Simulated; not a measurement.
Timings for MgH2Se: PBE, CCSD(T) and more

MgH2Se has 4 atoms, and is taken here as neutral and with spin multiplicity 1. A run at the CCSD(T)/def2-QZVPP level (212 basis functions) took 73 s, on 1 thread of an Intel Xeon Platinum 8259CL (Cascade Lake). Every run below took under five minutes.

Neighbour distances: Mg–Se 2.59 Å, Se–H 1.48 Å, Mg–H 1.92 Å. Single points, computed with an electronic-structure code. Settings: def2-QZVPP (212 functions). Each run used 1 thread of an Intel Xeon Platinum 8259CL (Cascade Lake).

Method   Energy (hartree)  Correlation energy (hartree)  Wall time  Notes
BLYP     −2602.86517       –                             61 s       unrestricted
PBE      −2602.33699       –                             50 s       unrestricted
B97M-V   −2602.33213       –                             2.4 min    unrestricted
r²SCAN   −2602.78486       –                             79 s       unrestricted
HF       −2600.61028       –                             55 s       unrestricted
B3LYP    −2602.88072       –                             77 s       unrestricted
PBE0     −2602.42740       –                             50 s       unrestricted
ωB97M-V  −2602.65214       –                             2.9 min    unrestricted
B2PLYP   −2602.28487       –                             90 s       19 frozen orbitals; unrestricted
CCSD(T)  −2600.84880       −0.28071                      73 s       19 frozen orbitals

No ratio to PBE is drawn for the higher levels, because of different settings or searches for a lower state. ⟨S²⟩ of the unrestricted determinant reaches 0.97, against 0.00 for a pure spin state. The T1 diagnostic reaches 0.061, so coupled cluster is less dependable here than usual.

The CCSD(T) run was launched with:
    dft run in.yaml --threads 1 --pin off --events-out ev --progress --plain --max-ram 2393MiB

Each time is the wall time of a single run on a shared host, where other jobs can slow it. The times of the program are those of a development build of December 2026. Unless noted, its times include a search for a lower state from other starts. Results belong to these settings; their convergence is not shown here.
